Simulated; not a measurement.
# The cost of calculations on SiHOBrF2

SiHOBrF2 (SMILES O[Si](F)(F)Br) has 6 atoms, and is taken here as neutral and with spin multiplicity 1. A run at the CCSD(T)/def2-TZVPP level (197 basis functions) took 1.8 min, on 4 threads of an Arm Neoverse V1. Every run below took under five minutes.

Neighbour distances: Si–Br 2.17 Å, Si–F 1.58 Å, Si–O 1.61 Å, O–H 0.96 Å. Single points, computed with an electronic-structure code. Each one ran with 4 threads of an Arm Neoverse V1.

| Method | Basis | Energy (hartree) | Correlation energy (hartree) | HOMO–LUMO gap (eV) | Dipole (D) | Wall time | Notes |
| --- | --- | --- | --- | --- | --- | --- | --- |
| BLYP-D4 | def2-TZVPP (197 functions) | −3139.55131 | – | 6.66 | – | 1.7 s |  |
| revPBE-D4 | def2-TZVPP (197 functions) | −3139.16965 | – | 6.88 | – | 1.6 s |  |
| B97M-V | def2-TZVPP (197 functions) | −3138.91299 | – | 7.68 | – | 6.5 s |  |
| r²SCAN-D4 | def2-TZVPP (197 functions) | −3139.39181 | – | 7.78 | 1.66 | 3.8 s | also forces |
| HSE06-D4 | def2-TZVPP (197 functions) | −3138.84581 | – | 8.40 | – | 2.9 s |  |
| PBE0-D4 | def2-TZVPP (197 functions) | −3138.85902 | – | 9.17 | – | 2.6 s |  |
| r²SCANh-D4 | def2-TZVPP (197 functions) | −3139.37457 | – | 8.59 | – | 4.4 s |  |
| PBE-QIDH | def2-TZVPP (197 functions) | −3138.43641 | – | – | – | 4.4 s | 17 frozen orbitals |
| MP2 | def2-QZVPP (360 functions) | −3137.65822 | −1.51718 | – | – | 14 s | 17 frozen orbitals |
| RPA@PBE | def2-TZVPP (197 functions) | −3137.66915 | −1.66794 | – | – | 3.8 s | 17 frozen orbitals |
| CCSD(T) | def2-TZVPP (197 functions) | −3137.23160 | −1.16318 | – | – | 1.8 min | 17 frozen orbitals |

At the same numerical settings on the same kind of machine, PBE-QIDH/def2-TZVPP took about 2.6 times as long as BLYP-D4/def2-TZVPP, RPA@PBE/def2-TZVPP about 2.2 times and CCSD(T)/def2-TZVPP about 63 times. No ratio to BLYP-D4/def2-TZVPP is drawn for r²SCAN-D4/def2-TZVPP or MP2/def2-QZVPP, since the runs differ in settings.

The CCSD(T)/def2-TZVPP run was launched with `dft run in.yaml --threads 4 --pin off --events-out ev --progress --plain --max-ram 10444MiB`.

Each time is the wall time of a single run on a host shared with other jobs, which makes it rough. The program was a development build of December 2026, and later builds may differ in speed. Unless noted, its times include a search for a lower state from other starts. The results hold for the settings shown, and need not be converged.
